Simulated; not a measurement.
# The cost of calculations on C3H9OSi

C3H9OSi (SMILES CCC[SiH2][O]) has 14 atoms, and is taken here as neutral and with spin multiplicity 2. A run at the r²SCAN-D4/def2-SVP level (119 basis functions) needed 5.4 s, on 2 threads of an Arm Neoverse V1. Every run below took under ten seconds.

Neighbour distances include: Si–O 1.52 Å, Si–C 2.06 Å, C–C 1.49 to 1.52 Å, Si–H 1.47 Å. Single points, computed with an electronic-structure code. Settings: unrestricted. Each run used 2 threads of an Arm Neoverse V1.
- r²SCAN-D4 (def2-SVP, 119 functions; no search from other starts): 5.4 s; energy −484.01695 hartree
- HF (STO-3G, 38 functions): 0.54 s; energy −476.85358 hartree

No cost ratio is given, since the runs differ in settings.

The r²SCAN-D4/def2-SVP run was launched with `dft run input.yaml --threads 2 --pin off --max-ram 4350MiB --events-out events.jsonl --progress --plain --runs-dir runs`.

Each time is the wall time of a single run on a host shared with other jobs, which makes it rough. The times of the program are those of a development build of December 2026. Unless noted, its times include a search for a lower state from other starts. The results hold for the settings shown, and need not be converged.
